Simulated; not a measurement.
Timings for Mg3S2: PBE, CCSD(T) and more

Mg3S2 has 5 atoms, and is taken here with a charge of +1 and with spin multiplicity 2. A run at the CCSD(T)/def2-SVP level (90 basis functions) needed 16 s, on 4 threads of an Arm Neoverse V1, building on an earlier run.

Neighbour distances: S–S 2.15 Å, Mg–S 2.48 to 2.58 Å, Mg–Mg 2.76 Å. Single points, run with an electronic-structure code. Settings: unrestricted; no search from other starts. Each run used 4 threads of an Arm Neoverse V1.

Method     Basis                      Energy (hartree)  Correlation energy (hartree)  Wall time  Notes
PBE-D4     def2-TZVP (170 functions)  −1395.80415       –                             3.2 s      started from an earlier run; also forces
r²SCAN-D4  def2-TZVP (170 functions)  −1396.36917       –                             17 s       started from an earlier run
HF         STO-3G (45 functions)      −1377.59376       –                             0.30 s
HSE06-D4   def2-TZVP (170 functions)  −1395.88637       –                             4.8 s      started from an earlier run
PBE0-D4    def2-TZVP (170 functions)  −1395.91644       –                             5.5 s      started from an earlier run
ωB97X-V    def2-TZVP (170 functions)  −1396.25903       –                             12 s       started from an earlier run
MP2        def2-TZVP (170 functions)  −1394.68584       −0.88794                      4.5 s      13 frozen orbitals; started from an earlier run
CCSD(T)    def2-SVP (90 functions)    −1393.68552       −0.37450                      16 s       13 frozen orbitals; started from an earlier run

No ratio to PBE-D4/def2-TZVP is drawn for the higher levels, since the runs differ in settings. ⟨S²⟩ of the unrestricted determinant reaches 1.35, against 0.75 for a pure spin state.

The CCSD(T)/def2-SVP run was launched with:
    dft run in.yaml --threads 4 --pin off --events-out ev --progress --plain --max-ram 4787MiB

Each time is the wall time of a single run on a shared host, where other jobs can slow it. The times of the program are those of a development build of December 2026. Results belong to these settings; their convergence is not shown here.
